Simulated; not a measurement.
NbNH4O3: results and run times by method

NbNH4O3 has 9 atoms, and is taken here with a charge of −1 and with spin multiplicity 2. A run at the PBE0/def2-TZVPD level (233 basis functions) needed 16 s, on 2 threads of an Arm Neoverse V2. Every run below took under a minute.

Neighbour distances: Nb–O 1.90 Å, Nb–N 1.75 Å, O–H 0.96 Å, N–H 1.01 Å. Single point, computed with an electronic-structure code. Settings: def2-TZVPD (233 functions); unrestricted; no search from other starts; core potential. PBE0 took 16 s on 2 threads of an Arm Neoverse V2. Result: energy −339.79709 hartree.

Another geometry was used too. Neighbour distances: Nb–O 1.90 to 1.92 Å, Nb–N 1.75 Å, O–H 0.96 Å, N–H 1.01 Å. Single point, computed with an electronic-structure code. Settings: def2-mTZVPP (149 functions); unrestricted; scalar-relativistic; core potential. LC-ωPBE took 9.5 s on 4 threads of an Intel Xeon 6975P-C (Granite Rapids). Result: energy −340.06402 hartree.

The PBE0/def2-TZVPD run was launched with:
    dft run input.yaml --threads 2 --pin off --max-ram 5220MiB --events-out events.jsonl --progress --plain --runs-dir runs

Each time is the wall time of a single run on a shared host, where other jobs can slow it. The program was a development build of December 2026, and later builds may differ in speed. Unless noted, its times include a search for a lower state from other starts. The results hold for the settings shown, and need not be converged.
